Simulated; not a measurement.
# How long does CCSD(T) take for SiH3Se?

SiH3Se has 5 atoms, and is taken here with a charge of +1 and with spin multiplicity 1. A run at the CCSD(T)/def2-TZVPP level (132 basis functions) finished in 11 s, on 2 threads of an Arm Neoverse V1.

Neighbour distances: Si–Se 2.50 Å, Se–H 1.47 Å, Si–H 1.52 Å. Single points, run with an electronic-structure code. Settings: def2-TZVPP (132 functions). Hardware for each run: 2 threads of an Arm Neoverse V1.
- PBE-D4: 1.1 s; energy −2692.01069 hartree
- r²SCAN-D4: 2.4 s; energy −2692.47456 hartree
- B3LYP-D4: 1.4 s; energy −2692.58596 hartree
- PBE0-D4: 1.5 s; energy −2692.11274 hartree, HOMO–LUMO gap 4.34 eV
- ωB97M-V: 5.5 s; energy −2692.35812 hartree
- CCSD(T) (14 frozen orbitals): 11 s; energy −2690.63838 hartree, correlation energy −0.41854 hartree

On like hardware and at like settings, r²SCAN-D4 took about 2.1 times as long as PBE-D4, ωB97M-V about 5.0 times and CCSD(T) about 10 times.

The CCSD(T) run was launched with `dft run in.yaml --threads 2 --pin off --events-out ev --progress --plain --max-ram 4352MiB`.

Each time is the wall time of a single run on a host shared with other jobs, which makes it rough. The program was a development build of December 2026, and later builds may differ in speed. Unless noted, its times include a search for a lower state from other starts. Results belong to these settings; their convergence is not shown here.
